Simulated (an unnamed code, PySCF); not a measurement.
C4H13B2N: results and run times by method

C4H13B2N (SMILES CBNBC(C)C) has 20 atoms, and is taken here as neutral and with spin multiplicity 1. A run at the CCSD(T)/def2-SVP level (163 basis functions) needed 1.7 min in the unnamed code, on 2 threads of an Arm Neoverse V2.

Neighbour distances include: C–C 1.54 Å, B–N 1.43 Å, B–C 1.57 to 1.58 Å, N–H 1.02 Å. Single points, run with the unnamed code. Hardware for each run: 2 threads of an Arm Neoverse V2.

Method   Basis                       Energy (hartree)  Correlation energy (hartree)  Wall time  Notes
MP2      def2-TZVPP (399 functions)  −264.16232        −1.11674                      23 s       7 frozen orbitals
CCSD(T)  def2-SVP (163 functions)    −263.79369        −1.03253                      1.7 min    7 frozen orbitals

No ratio is drawn from the two times, since the runs differ in settings.

Another geometry was used too. Neighbour distances include: B–N 1.41 Å, C–C 1.53 to 1.54 Å, B–C 1.58 to 1.60 Å, N–H 1.01 Å. TDDFT calculation with polarisability and fields on a grid, run with PySCF 2.14.0 (with in-house routines). Settings: def2-SVPD (244 functions); density fitting; PBE0 (6 singlets and 2 triplets). Result: lowest singlet excitation 5.92 eV, HOMO–LUMO gap 7.44 eV.

Another geometry was used too. Neighbour distances include: C–C 1.53 to 1.54 Å, B–N 1.41 Å, B–C 1.58 to 1.60 Å, N–H 1.01 Å. Single point, computed with the unnamed code. Settings: def2-SVP (163 functions); no search from other starts. r²SCAN-D4 took 3.9 s on 2 threads of an Arm Neoverse V2. Result: energy −264.41777 hartree.

The CCSD(T)/def2-SVP run was launched with:
    dft run input.yaml --threads 2 --pin off --max-ram 5220MiB --events-out events.jsonl --progress --plain --runs-dir runs

Each time is the wall time of a single run on a host shared with other jobs, which makes it rough. The unnamed code was a development build of December 2026, and later builds may differ in speed. Unless noted, its times include a search for a lower state from other starts. Results belong to these settings; their convergence is not shown here.
